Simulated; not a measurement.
What PBE and CCSD(T) cost for GaBH

GaBH has 3 atoms, and is taken here with a charge of +1 and with spin multiplicity 1. A run at the CCSD(T)/def2-QZVPP level (176 basis functions) needed 22 s, on 1 thread of an Intel Xeon 6975P-C (Granite Rapids). Every run below took under five minutes.

Neighbour distances: Ga–B 2.04 Å, Ga–H 1.58 Å. Single points, run with an electronic-structure code. Settings: def2-QZVPP (176 functions). Each one ran with 1 thread of an Intel Xeon 6975P-C (Granite Rapids).

Method   Energy (hartree)  Correlation energy (hartree)  Wall time  Notes
BLYP     −1949.95355       –                             21 s       unrestricted
PBE      −1949.54673       –                             20 s       unrestricted
B97M-V   −1949.52011       –                             66 s       unrestricted
r²SCAN   −1949.84823       –                             35 s       unrestricted
HF       −1948.14438       –                             20 s       unrestricted
B3LYP    −1949.93685       –                             20 s       unrestricted
PBE0     −1949.58682       –                             19 s       unrestricted
ωB97M-V  −1949.75839       –                             38 s       unrestricted
B2PLYP   −1949.43660       –                             29 s       15 frozen orbitals; unrestricted
CCSD(T)  −1948.27716       −0.15746                      22 s       15 frozen orbitals

No ratio to PBE is drawn for the higher levels, because of different settings or searches for a lower state. ⟨S²⟩ of the unrestricted determinant reaches 0.87, against 0.00 for a pure spin state.

The CCSD(T) run was launched with:
    dft run in.yaml --threads 1 --pin off --events-out ev --progress --plain --max-ram 2393MiB

Each time is the wall time of a single run on a shared host, where other jobs can slow it. The program was a development build of December 2026, and later builds may differ in speed. Unless noted, its times include a search for a lower state from other starts. Results belong to these settings; their convergence is not shown here.
